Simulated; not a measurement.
# Timings for YCl3: PBE, HSE06 and more

The system is a crystal of composition YCl3. A run at the HSE06 level (4 atoms, 4×4×4 k mesh) finished in 16 s, on 2 threads of an Arm Neoverse V1. Every run below took under a minute.

Cell: 4 atoms, space group Fm-3m, edges of 4.896 Å, angles of 60°, 20.75 Å³ per atom. Single points with forces and stress, run with an electronic-structure code. Settings: no spin polarisation. Hardware for each run: 2 threads of an Arm Neoverse V1.

| Method | Basis | k mesh | Gap (eV) | Pressure (GPa) | Wall time | Notes |
| --- | --- | --- | --- | --- | --- | --- |
| PBE | PAW, 420 eV | 10×10×10 | 2.17 | 0.0 | 2.2 s |  |
| r²SCAN | PAW, 500 eV | 10×10×10 | 2.56 | −0.6 | 7.6 s | also populations and fields on a grid |
| HSE06 | PAW, 420 eV | 4×4×4 | 3.30 | −1.2 | 16 s | also populations and fields on a grid |

No ratio to PBE is drawn for r²SCAN or HSE06, since the runs differ in settings.

Starting cell: 4 atoms, space group Fm-3m, edges of 4.807 Å, angles of 60°, 19.64 Å³ per atom. Relaxation of cell and atoms, computed with an electronic-structure code. Settings: plane waves to 500 eV with PAW; a 6×6×6 k mesh; no spin polarisation. r²SCAN+rVV10 took 32 s on 2 threads of an Arm Neoverse N1. Result: relaxed volume 20.26 Å³/atom, gap 2.54 eV.

The HSE06 run was launched with `dft run input.yaml --threads 2 --pin off --max-ram 2662MiB --backend cpu --events-out ev --progress --plain --runs-dir out`.

Each time is the wall time of a single run on a shared host, where other jobs can slow it. The times of the program are those of a development build of December 2026. Gaps are read on the k mesh, which can miss the band edges. The results hold for the settings shown, and need not be converged.
